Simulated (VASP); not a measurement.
# Ga2Ge2O3 at 2 levels of theory: results, times and hardware

The system is a crystal of composition Ga2Ge2O3. A run at the r²SCAN level (7 atoms, 8×8×8 k mesh) finished in 24 min in VASP, with 1 MPI rank on an Intel Xeon.

Cell: 7 atoms, space group Cmm2, edges of 4.713, 4.713 and 4.653 Å, angles of 90°, 90° and 96.8°, 14.66 Å³ per atom. Single points with forces and stress, run with VASP 6.6.1. Settings: an 8×8×8 k mesh; no spin polarisation.

| Method | Basis | Gap (eV) | Pressure (GPa) | Largest force (eV/Å) | Wall time | Hardware | Notes |
| --- | --- | --- | --- | --- | --- | --- | --- |
| PBE | PAW (Ga_d, Ge_d, O), 520 eV | 0.13 | 0.3 | 0.057 | 14 min | 1 MPI rank, Intel Xeon Platinum 8259CL (Cascade Lake) | also fields on a grid |
| r²SCAN | PAW (Ga_d, Ge_d, O), 660 eV | 0.15 | −4.4 | 0.243 | 24 min | 1 MPI rank, Intel Xeon |  |

No ratio is drawn from the two times, since the runs differ in hardware and settings. The time of r²SCAN includes a first step with PBE, which took 8.0 min.

Each step of the r²SCAN run was launched with `mpirun -np 1 vasp_std > vasp.out`.

Times are wall-clock times, each measured once on a host shared with other jobs, which makes it rough. Gaps are read on the k mesh, which can miss the band edges. The results hold for the settings shown, and need not be converged.
